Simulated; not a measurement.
# The cost of calculations on C3H11NSn

C3H11NSn has 16 atoms, and is taken here as neutral and with spin multiplicity 1. A run at the r²SCAN-D4/def2-SVP level (137 basis functions) needed 3.6 s, on 2 threads of an Arm Neoverse V1.

Neighbour distances: C–N 1.43 to 1.44 Å, Sn–H 1.82 Å, C–H 1.09 to 1.12 Å. No bond of normal length joins C3H9N and SnH2, which come within 2.69 Å. Single points, run with an electronic-structure code. Each run used 2 threads of an Arm Neoverse V1.

| Method | Basis | Energy (hartree) | Wall time | Notes |
| --- | --- | --- | --- | --- |
| r²SCAN-D4 | def2-SVP (137 functions) | −389.76323 | 3.6 s | no search from other starts; core potential |
| HF | STO-3G (58 functions) | −6135.55253 | 0.66 s |  |

No cost ratio is given, since the runs differ in settings.

The r²SCAN-D4/def2-SVP run was launched with `dft run input.yaml --threads 2 --pin off --max-ram 4350MiB --events-out events.jsonl --progress --plain --runs-dir runs`.

Each time is the wall time of a single run on a shared host, where other jobs can slow it. The program was a development build of December 2026, and later builds may differ in speed. Unless noted, its times include a search for a lower state from other starts. The results hold for the settings shown, and need not be converged.
